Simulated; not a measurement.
# C5H2FNO2: results and run times by method

C5H2FNO2 (SMILES N#CC1=COC=C(F)O1) has 11 atoms, and is taken here as neutral and with spin multiplicity 1. A run at the r²SCAN-D4/def2-SVP level (136 basis functions) finished in 1.8 s, on 4 threads of an Arm Neoverse V2. Every run below took under ten seconds.

Neighbour distances include: C–F 1.33 Å, C–O 1.36 to 1.41 Å, C–N 1.15 Å, C–C 1.32 to 1.41 Å. Single points, computed with an electronic-structure code. Hardware for each run: 4 threads of an Arm Neoverse V2.

| Method | Basis | Energy (hartree) | Wall time | Notes |
| --- | --- | --- | --- | --- |
| r²SCAN-D4 | def2-SVP (136 functions) | −496.04394 | 1.8 s | no search from other starts |
| HF | STO-3G (47 functions) | −487.56353 | 0.18 s |  |

No cost ratio is given, since the runs differ in settings.

The r²SCAN-D4/def2-SVP run was launched with `dft run input.yaml --threads 4 --pin off --max-ram 7830MiB --events-out events.jsonl --progress --plain --runs-dir runs`.

Each time is the wall time of a single run on a host shared with other jobs, which makes it rough. The program was a development build of December 2026, and later builds may differ in speed. Unless noted, its times include a search for a lower state from other starts. The results hold for the settings shown, and need not be converged.
